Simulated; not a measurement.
# C2H6B2FLi at 2 levels of theory: results, times and hardware

C2H6B2FLi has 12 atoms, and is taken here as neutral and with spin multiplicity 1. A run at the r²SCAN-D4/def2-SVP level (109 basis functions) finished in 1.5 s, on 2 threads of an Intel Xeon at 2.7 GHz. Every run below took under ten seconds.

Neighbour distances include: B–F 1.53 Å, C–C 1.53 Å, Li–F 1.65 Å, B–C 1.50 to 1.69 Å. Single points, computed with an electronic-structure code. Each run used 2 threads of an Intel Xeon at 2.7 GHz.

| Method | Basis | Energy (hartree) | Wall time | Notes |
| --- | --- | --- | --- | --- |
| r²SCAN-D4 | def2-SVP (109 functions) | −236.62731 | 1.5 s | no search from other starts |
| HF | STO-3G (36 functions) | −232.47219 | 0.20 s |  |

No ratio is drawn from the two times, since the runs differ in settings.

The r²SCAN-D4/def2-SVP run was launched with `dft run input.yaml --threads 2 --pin off --max-ram 4350MiB --events-out events.jsonl --progress --plain --runs-dir runs`.

Each time is the wall time of a single run on a host shared with other jobs, which makes it rough. The times of the program are those of a development build of December 2026. Unless noted, its times include a search for a lower state from other starts. Results belong to these settings; their convergence is not shown here.
